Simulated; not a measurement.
# What MP2 and CCSD(T) cost for WH4O5

WH4O5 has 10 atoms, and is taken here as neutral and with spin multiplicity 1. A run at the CCSD(T)/def2-SVP level (122 basis functions) needed 55 s, on 2 threads of an Arm Neoverse V1. Every run below took under a minute.

Neighbour distances: W–O 1.69 to 2.46 Å, O–O 1.42 Å, W–H 1.71 Å, O–H 0.96 to 0.97 Å. Single points, computed with an electronic-structure code. Settings: core potential. Each one ran with 2 threads of an Arm Neoverse V1.

| Method | Basis | Energy (hartree) | Correlation energy (hartree) | Wall time | Notes |
| --- | --- | --- | --- | --- | --- |
| MP2 | def2-TZVPP (267 functions) | −444.94561 | −1.73100 | 11 s | 5 frozen orbitals |
| CCSD(T) | def2-SVP (122 functions) | −444.05933 | −1.36537 | 55 s | 5 frozen orbitals |

No cost ratio is given, since the runs differ in settings.

The CCSD(T)/def2-SVP run was launched with `dft run input.yaml --threads 2 --pin off --max-ram 5220MiB --events-out events.jsonl --progress --plain --runs-dir runs`.

Times are wall-clock times, each measured once on a shared host, where other jobs can slow it. The program was a development build of December 2026, and later builds may differ in speed. Unless noted, its times include a search for a lower state from other starts. Results belong to these settings; their convergence is not shown here.
